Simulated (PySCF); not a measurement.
# The cost of calculations on C3O

C3O (SMILES [C+]#C[C]=O) has 4 atoms, and is taken here with a charge of +1 and with spin multiplicity 2. A run at the PBE0-D3(BJ)/def2-TZVP level (124 basis functions) took 7.5 s in PySCF, on 1 thread of an Intel Xeon at 2.5 GHz.

Neighbour distances: C–O 1.11 Å, C–C 1.21 to 1.35 Å. Single point, computed with PySCF 2.14.0 (with in-house routines). Settings: def2-TZVP (124 functions); unrestricted; density fitting. PBE0-D3(BJ) took 7.5 s on 1 thread of an Intel Xeon at 2.5 GHz. Result: energy −188.84815 hartree.

Neighbour distances: C–O 1.11 Å, C–C 1.21 to 1.35 Å. Single point, computed with PySCF 2.14.0 (with in-house routines). Settings: def2-TZVP (124 functions); unrestricted; density fitting. M06-2X took 29 s on 1 thread of an Intel Xeon at 2.5 GHz. Result: energy −188.99487 hartree.

Times are wall-clock times, each measured once on a shared host, where other jobs can slow it. Results belong to these settings; their convergence is not shown here.
